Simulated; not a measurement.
C2H7CdNO at 2 levels of theory: results, times and hardware

C2H7CdNO (SMILES C[N](C)[Cd][OH]) has 12 atoms, and is taken here as neutral and with spin multiplicity 3, which need not be its ground state. A run at the PBE0/def2-TZVPD level (254 basis functions) needed 24 s, on 2 threads of an Arm Neoverse V1.

Neighbour distances include: Cd–O 1.96 Å, Cd–N 1.99 Å, C–N 1.44 Å, O–H 0.96 Å. Single point, computed with an electronic-structure code. Settings: def2-TZVPD (254 functions); unrestricted; core potential. PBE0 took 24 s on 2 threads of an Arm Neoverse V1. Result: energy −377.86259 hartree.

Another geometry was used too. Neighbour distances include: Cd–O 1.97 Å, Cd–N 2.00 Å, C–N 1.44 Å, O–H 0.97 Å. Single point, run with an electronic-structure code. Settings: def2-SVP (122 functions); unrestricted; no search from other starts; core potential. r²SCAN-D4 took 7.2 s on 2 threads of an Arm Neoverse V1. Result: energy −377.76762 hartree.

The PBE0/def2-TZVPD run was launched with:
    dft run input.yaml --threads 2 --pin off --max-ram 5220MiB --events-out events.jsonl --progress --plain --runs-dir runs

Times are wall-clock times, each measured once on a shared host, where other jobs can slow it. The program was a development build of December 2026, and later builds may differ in speed. Unless noted, its times include a search for a lower state from other starts. Results belong to these settings; their convergence is not shown here.
